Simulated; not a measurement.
# CH2AlISi at 2 levels of theory: results, times and hardware

CH2AlISi (SMILES [I][AlH-]1[CH]=[Si+]1) has 6 atoms, and is taken here as neutral and with spin multiplicity 1. A run at the r²SCAN-D4/def2-SVP level (86 basis functions) took 3.3 s, on 1 thread of an Arm Neoverse V1.

Neighbour distances include: Al–I 2.54 Å, Al–Si 2.58 Å, Si–C 1.77 Å, Al–C 1.96 Å. Single points, computed with an electronic-structure code. Each one ran with 1 thread of an Arm Neoverse V1.

| Method | Basis | Energy (hartree) | Wall time | Notes |
| --- | --- | --- | --- | --- |
| r²SCAN-D4 | def2-SVP (86 functions) | −868.74644 | 3.3 s | no search from other starts; core potential |
| HF | STO-3G (52 functions) | −7413.81342 | 0.72 s |  |

No ratio is drawn from the two times, since the runs differ in settings.

The r²SCAN-D4/def2-SVP run was launched with `dft run input.yaml --threads 1 --pin off --max-ram 2610MiB --events-out events.jsonl --progress --plain --runs-dir runs`.

Times are wall-clock times, each measured once on a shared host, where other jobs can slow it. The program was a development build of December 2026, and later builds may differ in speed. Unless noted, its times include a search for a lower state from other starts. Results belong to these settings; their convergence is not shown here.
